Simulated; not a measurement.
# GaBrCl at 10 levels of theory: results, times and hardware

GaBrCl (SMILES [Cl][Ga][Br]) has 3 atoms, and is taken here as neutral and with spin multiplicity 2. A run at the CCSD(T)/def2-QZVPP level (248 basis functions) took 18 s, on one NVIDIA H100 GPU and 2 threads of an AMD EPYC 7R13 (Zen 3). Every run below took under a minute.

Neighbour distances: Ga–Br 2.31 Å, Ga–Cl 2.16 Å. Single points, computed with an electronic-structure code. Settings: unrestricted.

| Method | Basis | Energy (hartree) | Correlation energy (hartree) | Dipole (D) | Wall time | Hardware | Notes |
| --- | --- | --- | --- | --- | --- | --- | --- |
| LDA | def2-TZVPP (138 functions) | −4951.23858 | – | – | 3.1 s | 2 threads, AMD EPYC 7R13 (Zen 3) |  |
| BLYP-D4 | def2-TZVPP (138 functions) | −4959.41270 | – | – | 2.9 s | 2 threads, AMD EPYC 7R13 (Zen 3) |  |
| B97M-V | def2-TZVPP (138 functions) | −4958.35390 | – | – | 15 s | 2 threads, AMD EPYC 7R13 (Zen 3) |  |
| r²SCAN-D4 | def2-TZVPP (138 functions) | −4959.25626 | – | 1.58 | 9.0 s | 2 threads, AMD EPYC 7R13 (Zen 3) | also forces |
| HSE06-D4 | def2-TZVPP (138 functions) | −4958.60799 | – | – | 6.0 s | 2 threads, AMD EPYC 7R13 (Zen 3) |  |
| LC-ωPBE | def2-TZVPP (138 functions) | −4958.56798 | – | – | 4.9 s | 2 threads, AMD EPYC 7R13 (Zen 3) |  |
| PBE0-D4 | def2-TZVPP (138 functions) | −4958.61125 | – | – | 6.5 s | 2 threads, AMD EPYC 7R13 (Zen 3) |  |
| PBE-QIDH | def2-TZVPP (138 functions) | −4957.87609 | – | – | 7.0 s | 2 threads, AMD EPYC 7R13 (Zen 3) | 23 frozen orbitals |
| RPA@PBE | def2-TZVPP (138 functions) | −4956.23037 | −1.00827 | – | 6.5 s | 2 threads, AMD EPYC 7R13 (Zen 3) | 23 frozen orbitals |
| CCSD(T) | def2-SVP (82 functions) | −4955.12383 | −0.56474 | – | 7.0 s | 2 threads, AMD EPYC 7R13 (Zen 3) | 23 frozen orbitals |
| CCSD(T) | def2-QZVPP (248 functions) | −4956.63021 | −1.24570 | – | 18 s | 1 × NVIDIA H100 + 2 threads, AMD EPYC 7R13 (Zen 3) | 23 frozen orbitals |

No ratio to LDA/def2-TZVPP is drawn for the higher levels, because of different hardware or settings or searches for a lower state. A busy host probably lengthened the run of LDA/def2-TZVPP.

The CCSD(T)/def2-QZVPP run was launched with `dft run in.yaml --threads 2 --pin off --events-out ev --progress --plain --max-ram 32768MiB --backend cuda --devices 0, --max-vram 18GiB`.

Each time is the wall time of a single run on a host shared with other jobs, which makes it rough. Other jobs may have used the GPU too. The times of the program are those of a development build of December 2026. Unless noted, its times include a search for a lower state from other starts. The results hold for the settings shown, and need not be converged.
